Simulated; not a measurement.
C5H6BPS at 3 levels of theory: results, times and hardware

C5H6BPS (SMILES Bc1cc(S)ccp1) has 14 atoms, and is taken here as neutral and with spin multiplicity 1. A run at the CCSD(T)/def2-SVP level (150 basis functions) finished in 80 s, on 2 threads of an Intel Xeon at 2.5 GHz (Skylake/Cascade Lake).

Neighbour distances include: C–S 1.76 Å, C–P 1.74 to 1.75 Å, C–C 1.39 to 1.41 Å, B–C 1.54 Å. Single points, computed with an electronic-structure code. Each run used 2 threads of an Intel Xeon at 2.5 GHz (Skylake/Cascade Lake).

Method   Basis                       Energy (hartree)  Correlation energy (hartree)  Wall time  Notes
MP2      def2-TZVPP (354 functions)  −957.05900        −1.20750                      53 s       16 frozen orbitals
CCSD(T)  def2-SVP (150 functions)    −956.44187        −1.08342                      80 s       16 frozen orbitals

No cost ratio is given, since the runs differ in settings.

Another geometry was used too. Neighbour distances include: C–S 1.77 Å, C–P 1.74 to 1.76 Å, C–C 1.37 to 1.40 Å, B–C 1.54 Å. Single point, run with an electronic-structure code. Settings: def2-SVP (150 functions); no search from other starts. r²SCAN-D4 took 7.8 s on 2 threads of an Intel Xeon at 2.5 GHz (Skylake/Cascade Lake). Result: energy −957.93188 hartree, HOMO–LUMO gap 2.69 eV.

The CCSD(T)/def2-SVP run was launched with:
    dft run input.yaml --threads 2 --pin off --max-ram 5220MiB --events-out events.jsonl --progress --plain --runs-dir runs

Each time is the wall time of a single run on a host shared with other jobs, which makes it rough. The times of the program are those of a development build of December 2026. Unless noted, its times include a search for a lower state from other starts. Results belong to these settings; their convergence is not shown here.
